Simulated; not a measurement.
What PBE and r²SCAN cost for HfCo3B2

The system is a crystal of composition HfCo3B2. A relaxation of cell and atoms at the r²SCAN level (6 atoms, 12×12×12 k mesh) took 4.3 min, on 1 thread of an Arm Neoverse V2.

Starting cell: 6 atoms, space group P6/mmm, edges of 4.840, 4.840 and 3.036 Å, angles of 90°, 90° and 120°, 10.27 Å³ per atom. Relaxations of cell and atoms, computed with an electronic-structure code. Settings: no spin polarisation.

Method  Basis        k mesh    Relaxed volume (Å³/atom)  Gap (eV)  Wall time  Hardware                    Notes
PBE     PAW, 420 eV  12×12×12  10.25                     none      91 s       2 threads, Arm Neoverse V1  also fields on a grid
PBEsol  PAW, 420 eV  6×6×6     9.93                      none      27 s       1 thread, Arm Neoverse V1
r²SCAN  PAW, 500 eV  12×12×12  10.02                     none      4.3 min    1 thread, Arm Neoverse V2   also fields on a grid

No ratio to PBE is drawn for r²SCAN, since the runs differ in hardware and settings.

The r²SCAN run was launched with:
    dft run input.yaml --threads 1 --pin off --max-ram 2560MiB --backend cpu --events-out ev --progress --plain --runs-dir out

Each time is the wall time of a single run on a shared host, where other jobs can slow it. The program was a development build of December 2026, and later builds may differ in speed. The results hold for the settings shown, and need not be converged.
